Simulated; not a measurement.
AlBSiH3Cl: results and run times by method

AlBSiH3Cl has 7 atoms, and is taken here as neutral and with spin multiplicity 1. A run at the CCSD(T)/def2-TZVPP level (199 basis functions) took 57 s, on 2 threads of an Arm Neoverse V1. Every run below took under a minute.

Neighbour distances include: Al–Cl 2.08 Å, Al–Si 2.75 Å, B–Si 1.85 Å, Al–B 1.92 Å. No bond of normal length joins AlBSiHCl and H2, which come within 2.61 Å. Single points, run with an electronic-structure code. Settings: def2-TZVPP (199 functions). Each one ran with 2 threads of an Arm Neoverse V1.

Method     Energy (hartree)  Correlation energy (hartree)  HOMO–LUMO gap (eV)  Wall time  Notes
PBE-D4     −1018.23596       –                             –                   2.9 s
r²SCAN-D4  −1018.64091       –                             –                   7.5 s
B3LYP-D4   −1018.81259       –                             –                   4.2 s
PBE0-D4    −1018.32148       –                             4.00                4.5 s
ωB97M-V    −1018.66450       –                             –                   16 s
CCSD(T)    −1017.29907       −0.57648                      –                   57 s       16 frozen orbitals

On like hardware and at like settings, r²SCAN-D4 took about 2.6 times as long as PBE-D4, ωB97M-V about 5.3 times and CCSD(T) about 20 times.

The CCSD(T) run was launched with:
    dft run in.yaml --threads 2 --pin off --events-out ev --progress --plain --max-ram 4352MiB

Each time is the wall time of a single run on a shared host, where other jobs can slow it. The program was a development build of December 2026, and later builds may differ in speed. Unless noted, its times include a search for a lower state from other starts. The results hold for the settings shown, and need not be converged.
